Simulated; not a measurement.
# The cost of calculations on YRh2Ge2

The system is a crystal of composition YRh2Ge2. A relaxation of cell and atoms at the r²SCAN level (5 atoms, 12×12×12 k mesh) finished in 6.8 min, on 1 thread of an Arm Neoverse V2. Every run below took under ten minutes.

Starting cell: 5 atoms, space group I4/mmm, edges of 5.871 Å, angles of 139.1°, 139.1° and 59.2°, 17.18 Å³ per atom. Relaxations of cell and atoms, run with an electronic-structure code. Settings: no spin polarisation.
- PBE (plane waves to 420 eV with PAW; 6×6×6 mesh): 25 s on 1 thread of an Arm Neoverse V2; relaxed volume 17.77 Å³/atom, no gap
- PBEsol (plane waves to 420 eV with PAW; 18×18×18 mesh; also fields on a grid): 4.1 min on 1 thread of an Intel Xeon 6975P-C (Granite Rapids); relaxed volume 17.07 Å³/atom, no gap
- r²SCAN (plane waves to 500 eV with PAW; 12×12×12 mesh; also fields on a grid): 6.8 min on 1 thread of an Arm Neoverse V2; relaxed volume 17.39 Å³/atom, no gap

No ratio to PBE is drawn for r²SCAN, since the runs differ in settings.

The r²SCAN run was launched with `dft run input.yaml --threads 1 --pin off --max-ram 2560MiB --backend cpu --events-out ev --progress --plain --runs-dir out`.

Times are wall-clock times, each measured once on a shared host, where other jobs can slow it. The times of the program are those of a development build of December 2026. Results belong to these settings; their convergence is not shown here.
